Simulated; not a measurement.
Timings for C5H9BrO: r²SCAN, CCSD(T) and more

C5H9BrO (SMILES CCC(C)C(=O)Br) has 16 atoms, and is taken here as neutral and with spin multiplicity 1. A run at the CCSD(T)/def2-SVP level (161 basis functions) took 52 s, on 4 threads of an Arm Neoverse V2. Every run below took under a minute.

Neighbour distances: C–Br 2.01 Å, C–O 1.18 Å, C–C 1.51 to 1.54 Å, C–H 1.10 Å. Single points, computed with an electronic-structure code. Hardware for each run: 4 threads of an Arm Neoverse V2.

Method   Basis                       Energy (hartree)  Correlation energy (hartree)  Wall time  Notes
MP2      def2-TZVPP (360 functions)  −2843.33715       −1.36706                      9.6 s      15 frozen orbitals
CCSD(T)  def2-SVP (161 functions)    −2842.56647       −1.21667                      52 s       15 frozen orbitals

No cost ratio is given, since the runs differ in settings.

Another geometry was used too. Neighbour distances: C–Br 1.99 Å, C–O 1.18 Å, C–C 1.49 to 1.54 Å, C–H 1.09 Å. Single point, computed with an electronic-structure code. Settings: def2-SVP (161 functions); no search from other starts. r²SCAN-D4 took 2.0 s on 4 threads of an Arm Neoverse V2. Result: energy −2844.67057 hartree.

The CCSD(T)/def2-SVP run was launched with:
    dft run input.yaml --threads 4 --pin off --max-ram 7830MiB --events-out events.jsonl --progress --plain --runs-dir runs

Times are wall-clock times, each measured once on a shared host, where other jobs can slow it. The times of the program are those of a development build of December 2026. Unless noted, its times include a search for a lower state from other starts. Results belong to these settings; their convergence is not shown here.
